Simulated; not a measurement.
# C3H6OSi: results and run times by method

C3H6OSi (SMILES C=C1OC1[SiH3]) has 11 atoms, and is taken here as neutral and with spin multiplicity 1. A run at the CCSD(T)/def2-TZVPP level (250 basis functions) took 31 s, on 4 threads of an Intel Xeon 6975P-C (Granite Rapids). Every run below took under a minute.

Neighbour distances include: Si–C 1.88 Å, C–O 1.34 to 1.49 Å, C–C 1.31 to 1.43 Å, Si–H 1.48 to 1.49 Å. Single points, run with an electronic-structure code. Each run used 4 threads of an Intel Xeon 6975P-C (Granite Rapids).

| Method | Basis | Energy (hartree) | Correlation energy (hartree) | HOMO–LUMO gap (eV) | Dipole (D) | Wall time | Notes |
| --- | --- | --- | --- | --- | --- | --- | --- |
| BLYP-D4 | def2-TZVPP (250 functions) | −482.59312 | – | 5.20 | – | 1.0 s |  |
| revPBE-D4 | def2-TZVPP (250 functions) | −482.55513 | – | 5.25 | – | 0.95 s |  |
| B97M-V | def2-TZVPP (250 functions) | −482.55077 | – | 5.74 | – | 3.1 s |  |
| r²SCAN-D4 | def2-TZVPP (250 functions) | −482.50956 | – | 5.74 | 1.42 | 1.9 s | also forces |
| HSE06-D4 | def2-TZVPP (250 functions) | −482.28453 | – | 6.67 | – | 1.4 s |  |
| LC-ωPBE | def2-TZVPP (250 functions) | −482.42402 | – | 12.34 | – | 1.3 s |  |
| PBE0-D4 | def2-TZVPP (250 functions) | −482.30192 | – | 7.45 | – | 1.4 s |  |
| B2PLYP | def2-TZVPP (250 functions) | −482.36367 | – | – | – | 2.7 s | 9 frozen orbitals |
| MP2 | def2-QZVPP (478 functions) | −481.80235 | −0.89715 | – | – | 11 s | 9 frozen orbitals |
| RPA@PBE | def2-TZVPP (250 functions) | −482.21396 | −1.38766 | – | – | 2.4 s | 9 frozen orbitals |
| CCSD(T) | def2-TZVPP (250 functions) | −481.80403 | −0.91638 | – | – | 31 s | 9 frozen orbitals |

At the same numerical settings on the same kind of machine, B2PLYP/def2-TZVPP took about 2.7 times as long as BLYP-D4/def2-TZVPP, RPA@PBE/def2-TZVPP about 2.4 times and CCSD(T)/def2-TZVPP about 31 times. No ratio to BLYP-D4/def2-TZVPP is drawn for r²SCAN-D4/def2-TZVPP or MP2/def2-QZVPP, since the runs differ in settings.

The CCSD(T)/def2-TZVPP run was launched with `dft run in.yaml --threads 4 --pin off --events-out ev --progress --plain --max-ram 10444MiB`.

Times are wall-clock times, each measured once on a host shared with other jobs, which makes it rough. The times of the program are those of a development build of December 2026. Unless noted, its times include a search for a lower state from other starts. The results hold for the settings shown, and need not be converged.
